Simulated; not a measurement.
# Timings for C6H7NO2: HF and r²SCAN

C6H7NO2 (SMILES C=C(O)C1C=C1C(=N)O) has 16 atoms, and is taken here as neutral and with spin multiplicity 1. A run at the r²SCAN-D4/def2-SVP level (161 basis functions) took 3.6 s, on 2 threads of an Intel Xeon Platinum 8375C (Ice Lake). Every run below took under ten seconds.

Neighbour distances include: C–O 1.35 to 1.36 Å, C–N 1.26 Å, C–C 1.31 to 1.51 Å, O–H 0.97 to 0.98 Å. Single points, run with an electronic-structure code. Each one ran with 2 threads of an Intel Xeon Platinum 8375C (Ice Lake).

| Method | Basis | Energy (hartree) | HOMO–LUMO gap (eV) | Wall time | Notes |
| --- | --- | --- | --- | --- | --- |
| r²SCAN-D4 | def2-SVP (161 functions) | −437.36831 | 2.68 | 3.6 s | no search from other starts |
| HF | STO-3G (52 functions) | −429.71904 | – | 0.58 s |  |

No cost ratio is given, since the runs differ in settings.

The r²SCAN-D4/def2-SVP run was launched with `dft run input.yaml --threads 2 --pin off --max-ram 5220MiB --events-out events.jsonl --progress --plain --runs-dir runs`.

Each time is the wall time of a single run on a shared host, where other jobs can slow it. The times of the program are those of a development build of December 2026. Unless noted, its times include a search for a lower state from other starts. Results belong to these settings; their convergence is not shown here.
